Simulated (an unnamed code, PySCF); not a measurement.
# C3H11NSi2: results and run times by method

C3H11NSi2 (SMILES CN1[SiH2]CC[SiH2]1) has 17 atoms, and is taken here as neutral and with spin multiplicity 1. A run at the CCSD(T)/def2-SVP level (147 basis functions) needed 25 s in the unnamed code, on 4 threads of an Arm Neoverse V1.

Neighbour distances include: Si–N 1.73 to 1.74 Å, Si–C 1.90 Å, C–N 1.44 Å, C–C 1.53 Å. TDDFT calculations with polarisability, computed with PySCF 2.14.0 (with in-house routines). Settings: def2-SVPD (216 functions); density fitting. Each run used 1 thread of an Arm Neoverse V2.

| Method | Lowest singlet excitation (eV) | HOMO–LUMO gap (eV) | Notes |
| --- | --- | --- | --- |
| PBE | 4.95 | 4.89 | 6 singlets; Tamm–Dancoff |
| PBE0 | 5.64 | 6.97 | 6 singlets and 2 triplets |

Another geometry was used too. Neighbour distances include: Si–N 1.76 Å, Si–C 1.90 Å, C–N 1.46 Å, C–C 1.55 Å. Single points, computed with the unnamed code. Each one ran with 4 threads of an Arm Neoverse V1.

| Method | Basis | Energy (hartree) | Correlation energy (hartree) | Wall time | Notes |
| --- | --- | --- | --- | --- | --- |
| MP2 | def2-TZVPP (362 functions) | −753.43540 | −0.97626 | 10 s | 14 frozen orbitals |
| CCSD(T) | def2-SVP (147 functions) | −752.95432 | −0.89494 | 25 s | 14 frozen orbitals |

No cost ratio is given, since the runs differ in settings.

Neighbour distances include: Si–N 1.73 to 1.74 Å, Si–C 1.90 Å, C–N 1.44 Å, C–C 1.53 Å. Single point, computed with the unnamed code. Settings: def2-SVP (147 functions); no search from other starts. r²SCAN-D4 took 2.0 s on 4 threads of an Arm Neoverse V1. Result: energy −754.24674 hartree.

The CCSD(T)/def2-SVP run was launched with `dft run input.yaml --threads 4 --pin off --max-ram 7830MiB --events-out events.jsonl --progress --plain --runs-dir runs`.

Times are wall-clock times, each measured once on a host shared with other jobs, which makes it rough. The unnamed code was a development build of December 2026, and later builds may differ in speed. Unless noted, its times include a search for a lower state from other starts. The results hold for the settings shown, and need not be converged.
